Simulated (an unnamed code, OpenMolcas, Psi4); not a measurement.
# Timings for InSiH3OF: PBE, CCSD(T) and more

InSiH3OF (SMILES [F][In][O][SiH3]) has 7 atoms, and is taken here as neutral and with spin multiplicity 4, which need not be its ground state. A run at the CCSD(T)/def2-SVP level (87 basis functions) took 76 s in the unnamed code, on 1 thread of an Intel Xeon 6975P-C (Granite Rapids).

Neighbour distances: In–F 1.96 Å, In–O 1.99 Å, Si–O 1.64 Å, Si–H 1.49 Å. Single points, computed with the unnamed code. Settings: def2-SVP (87 functions); unrestricted; core potential. Each run used 1 thread of an Intel Xeon 6975P-C (Granite Rapids).

| Method | Energy (hartree) | Correlation energy (hartree) | Wall time | Notes |
| --- | --- | --- | --- | --- |
| PBE | −655.78643 | – | 17 s |  |
| revPBE | −656.04439 | – | 19 s |  |
| r²SCAN | −656.08042 | – | 59 s |  |
| HF | −653.84873 | – | 9.9 s |  |
| PBE0 | −655.80059 | – | 27 s |  |
| ωB97M-V | −655.96380 | – | 90 s |  |
| ωB97X | −656.07026 | – | 58 s |  |
| B2PLYP | −655.55376 | – | 25 s | 11 frozen orbitals |
| MP2 | −654.33315 | −0.48442 | 13 s | 11 frozen orbitals |
| RPA@PBE | −654.64957 | −0.93486 | 34 s | 11 frozen orbitals |
| CCSD(T) | −654.38778 | −0.53905 | 76 s | 11 frozen orbitals |

No ratio to PBE is drawn for the higher levels, because of different settings or searches for a lower state. MP2 gives 90 % of the correlation energy of CCSD(T).

The geometry is the same as above. Single points, run with Psi4 1.11. Settings: def2-SVP (87 functions); unrestricted; core potential.

| Method | Energy (hartree) | Correlation energy (hartree) | Dipole (D) | Notes |
| --- | --- | --- | --- | --- |
| PBE | −655.78643 | – | 4.38 | also forces |
| r²SCAN | −656.08056 | – | 4.60 |  |
| HF | −653.84873 | – | 6.46 | also forces |
| ωB97M-V | −655.96382 | – | 6.55 |  |
| DSD-PBEP86 | −655.04492 | – | – | 11 frozen orbitals; density fitting for correlation |
| MP2 | −654.33315 | −0.48442 | – | 11 frozen orbitals |
| MP3 | −654.35850 | −0.50976 | – | 11 frozen orbitals |
| CCSD | −654.37650 | −0.52777 | – | 11 frozen orbitals |

No ratio to PBE is drawn for the higher levels, since the runs differ in hardware or settings. MP2 gives 92 % of the correlation energy of CCSD.

The geometry is the same as above. Single points, computed with OpenMolcas 26.06. Settings: def2-SVP (87 functions); unrestricted; core potential. Hardware for each run: 1 thread of an AMD EPYC 7R43 (Zen 3).

| Method | Energy (hartree) | Dipole (D) |
| --- | --- | --- |
| BLYP | −656.04357 | 4.36 |
| r²SCAN | −656.08032 | 4.60 |
| HF | −653.84873 | 6.46 |
| PBE0 | −655.80059 | 5.81 |

The CCSD(T) run was launched with `dft run job.yaml --threads 1 --pin off --max-ram 3480MiB --events-out events.jsonl --progress --plain --runs-dir runs`.

Times are wall-clock times, each measured once on a shared host, where other jobs can slow it. The unnamed code was a development build of December 2026, and later builds may differ in speed. Unless noted, its times include a search for a lower state from other starts. The results hold for the settings shown, and need not be converged.
